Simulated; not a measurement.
# GaPNHF: results and run times by method

GaPNHF (SMILES FP[N-][Ga]) has 5 atoms, and is taken here with a charge of −1 and with spin multiplicity 3, which need not be its ground state. A run at the PBE0/def2-TZVPD level (183 basis functions) took 32 s, on 2 threads of an Arm Neoverse V1. Every run below took under a minute.

Neighbour distances: Ga–N 1.82 Å, P–F 1.79 Å, P–N 1.63 Å, P–H 1.48 Å. Single point, run with an electronic-structure code. Settings: def2-TZVPD (183 functions); unrestricted. PBE0 took 32 s on 2 threads of an Arm Neoverse V1. Result: energy −2420.93055 hartree.

Another geometry was used too. Neighbour distances: Ga–N 1.77 Å, P–F 1.76 Å, P–N 1.59 Å, P–H 1.48 Å. Single point, run with an electronic-structure code. Settings: def2-SVPD (113 functions); unrestricted; no search from other starts. r²SCAN-D4 took 6.3 s on 2 threads of an Arm Neoverse V1. Result: energy −2420.82590 hartree.

The PBE0/def2-TZVPD run was launched with `dft run input.yaml --threads 2 --pin off --max-ram 4350MiB --events-out events.jsonl --progress --plain --runs-dir runs`.

Each time is the wall time of a single run on a shared host, where other jobs can slow it. The program was a development build of December 2026, and later builds may differ in speed. Unless noted, its times include a search for a lower state from other starts. Results belong to these settings; their convergence is not shown here.
